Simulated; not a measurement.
# YbAg2Si2: results and run times by method

The system is a crystal of composition YbAg2Si2. A relaxation at fixed volume at the r²SCAN level (5 atoms, 10×10×10 k mesh) took 44 s, on 8 threads of an Arm Neoverse V2. Every run below took under a minute.

Starting cell: 5 atoms, space group I4/mmm, edges of 6.170 Å, angles of 140.7°, 140.7° and 56.7°, 18.66 Å³ per atom. Relaxations at fixed volume, computed with an electronic-structure code. Settings: a 10×10×10 k mesh; no spin polarisation.

| Method | Basis | Gap (eV) | Wall time | Hardware |
| --- | --- | --- | --- | --- |
| PBE | PAW, 420 eV | none | 27 s | 8 threads, Arm Neoverse V1 |
| r²SCAN | PAW, 500 eV | none | 44 s | 8 threads, Arm Neoverse V2 |

No ratio is drawn from the two times, since the runs differ in hardware and settings.

The r²SCAN run was launched with `dft run input.yaml --threads 8 --pin off --max-ram 15360MiB --backend cpu --events-out ev --progress --plain --runs-dir out`.

Times are wall-clock times, each measured once on a host shared with other jobs, which makes it rough. The program was a development build of December 2026, and later builds may differ in speed. The results hold for the settings shown, and need not be converged.
